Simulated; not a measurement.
# What r²SCAN and HSE06 cost for Hg10Cd6Te16

The system is an interface cell of composition Hg10Cd6Te16. A run at the HSE06 level (32 atoms, 4×3×1 k mesh) finished in 2.0 min, on one NVIDIA H100 GPU and 5 threads of an AMD EPYC 7R13 (Zen 3). Every run below took under five minutes.

Cell: 32 atoms, edges of 4.589, 6.489 and 36.857 Å, angles of 90°. Single points with forces, populations and analysis of states, computed with an electronic-structure code. Settings: a 4×3×1 k mesh; no spin polarisation. Each run used one NVIDIA H100 GPU and 5 threads of an AMD EPYC 7R13 (Zen 3).

| Method | Basis | Gap (eV) | Largest force (eV/Å) | Wall time |
| --- | --- | --- | --- | --- |
| r²SCAN | PAW, 500 eV | none | 0.017 | 17 s |
| HSE06 | PAW, 420 eV | 0.32 | 0.032 | 2.0 min |

No cost ratio is given, since the runs differ in settings.

The HSE06 run was launched with `dft run in.yaml --threads 5 --pin off --max-ram 61750MiB --runs-dir r --events-out ev --progress --plain --backend cuda --devices 0, --max-vram 37GiB`.

Times are wall-clock times, each measured once on a shared host, where other jobs can slow it. Other jobs may have used the GPU too. The times of the program are those of a development build of December 2026. Gaps lie between the cell's highest filled and lowest empty level on the k mesh. Results belong to these settings; their convergence is not shown here.
